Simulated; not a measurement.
# The cost of calculations on C2H3NO2

C2H3NO2 has 8 atoms, and is taken here with a charge of +1 and with spin multiplicity 2. A run at the B2GP-PLYP/cc-pVTZ level (192 basis functions) needed 20 s, on 2 threads of an Intel Xeon 6975P-C (Granite Rapids). Every run below took under a minute.

Neighbour distances include: C–O 1.36 to 1.38 Å, C–N 1.27 to 1.47 Å, C–C 1.42 Å, O–H 0.96 Å. Single points with forces, computed with an electronic-structure code. Settings: unrestricted. Hardware for each run: 2 threads of an Intel Xeon 6975P-C (Granite Rapids).

| Method | Basis | Energy (hartree) | Wall time | Notes |
| --- | --- | --- | --- | --- |
| r²SCAN0-D3(BJ)-ATM | def2-mTZVP (114 functions) | −282.68606 | 3.4 s | density fitting |
| B2GP-PLYP | cc-pVTZ (192 functions) | −282.63076 | 20 s | 5 frozen orbitals |

No ratio is drawn from the two times, since the runs differ in settings.

The B2GP-PLYP/cc-pVTZ run was launched with `dft run in.yaml --threads 2 --pin off --events-out ev --progress --plain --max-ram 4352MiB`.

Times are wall-clock times, each measured once on a shared host, where other jobs can slow it. The program was a development build of December 2026, and later builds may differ in speed. Unless noted, its times include a search for a lower state from other starts. Results belong to these settings; their convergence is not shown here.
